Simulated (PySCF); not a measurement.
# Timings for C6H4BClO2: B3LYP and PBE0

C6H4BClO2 (SMILES ClB1Oc2ccccc2O1) has 14 atoms, and is taken here as neutral and with spin multiplicity 1. A TDDFT calculation at the PBE0/def2-SVPD level (245 basis functions) took 43 s in PySCF, on 1 thread of an Arm Neoverse V2. Every run below took under a minute.

Neighbour distances include: B–Cl 1.70 Å, C–O 1.37 Å, B–O 1.38 Å, C–C 1.38 to 1.40 Å. TDDFT calculations with polarisability, run with PySCF 2.14.0 (with in-house routines). Settings: density fitting. Hardware for each run: 1 thread of an Arm Neoverse V2.
- B3LYP (ANO-RCC-VDZP, 164 functions; 1 singlet and 5 triplets; continuum solvent, methanol): 40 s; lowest singlet excitation 5.33 eV, HOMO–LUMO gap 6.16 eV
- PBE0 (def2-SVPD, 245 functions; 6 singlets and 2 triplets): 43 s; lowest singlet excitation 5.31 eV, HOMO–LUMO gap 6.42 eV

No cost ratio is given, since the runs differ in settings.

Times are wall-clock times, each measured once on a host shared with other jobs, which makes it rough. The results hold for the settings shown, and need not be converged.
